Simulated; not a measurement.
C4H9GeNO at 3 levels of theory: results, times and hardware

C4H9GeNO has 16 atoms, and is taken here with a charge of +1 and with spin multiplicity 2. A run at the PBE-QIDH/def2-TZVP level (288 basis functions) took 3.1 min, on 4 threads of an Intel Xeon at 2.5 GHz, building on an earlier run.

Neighbour distances include: Ge–N 1.84 Å, Ge–C 1.94 Å, C–O 1.17 Å, C–N 1.19 Å. Single points, run with an electronic-structure code. Settings: def2-TZVP (288 functions); unrestricted; no search from other starts. Each one ran with 4 threads of an Intel Xeon at 2.5 GHz.

Method    Energy (hartree)  Wall time  Notes
PBE-D4    −2363.99361       24 s       started from an earlier run
PBE0-D4   −2364.05200       1.9 min
PBE-QIDH  −2363.64578       3.1 min    15 frozen orbitals; started from an earlier run

No ratio to PBE-D4 is drawn for PBE0-D4 or PBE-QIDH, because of different settings or a start from an earlier run.

The PBE-QIDH run was launched with:
    dft run in.yaml --threads 4 --pin off --events-out ev --progress --plain --max-ram 4787MiB

Times are wall-clock times, each measured once on a shared host, where other jobs can slow it. The program was a development build of December 2026, and later builds may differ in speed. Results belong to these settings; their convergence is not shown here.
